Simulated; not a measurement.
# How long does CCSD(T) take for AsNH2?

AsNH2 has 4 atoms, and is taken here as neutral and with spin multiplicity 1. A run at the CCSD(T)/def2-QZVPP level (206 basis functions) took 33 s, on 1 thread of an Arm Neoverse V2. Every run below took under five minutes.

Neighbour distances: As–N 1.71 Å, As–H 1.54 Å, N–H 1.02 Å. Single points, computed with an electronic-structure code. Settings: def2-QZVPP (206 functions). Hardware for each run: 1 thread of an Arm Neoverse V2.

| Method | Energy (hartree) | Correlation energy (hartree) | Wall time | Notes |
| --- | --- | --- | --- | --- |
| BLYP | −2291.90234 | – | 6.5 s | unrestricted |
| PBE | −2291.46113 | – | 6.5 s | unrestricted |
| B97M-V | −2291.43045 | – | 30 s | unrestricted |
| r²SCAN | −2291.81363 | – | 18 s | unrestricted |
| HF | −2289.83797 | – | 27 s | unrestricted |
| B3LYP | −2291.90254 | – | 12 s | unrestricted |
| PBE0 | −2291.51530 | – | 12 s | unrestricted |
| ωB97M-V | −2291.70445 | – | 65 s | unrestricted |
| B2PLYP | −2291.40686 | – | 62 s | 15 frozen orbitals; unrestricted |
| CCSD(T) | −2290.23456 | −0.40939 | 33 s | 15 frozen orbitals |

No ratio to PBE is drawn for the higher levels, because of different settings or searches for a lower state. ⟨S²⟩ of the unrestricted determinant reaches 0.57, against 0.00 for a pure spin state.

The CCSD(T) run was launched with `dft run in.yaml --threads 1 --pin off --events-out ev --progress --plain --max-ram 2393MiB`.

Times are wall-clock times, each measured once on a host shared with other jobs, which makes it rough. The times of the program are those of a development build of December 2026. Unless noted, its times include a search for a lower state from other starts. The results hold for the settings shown, and need not be converged.
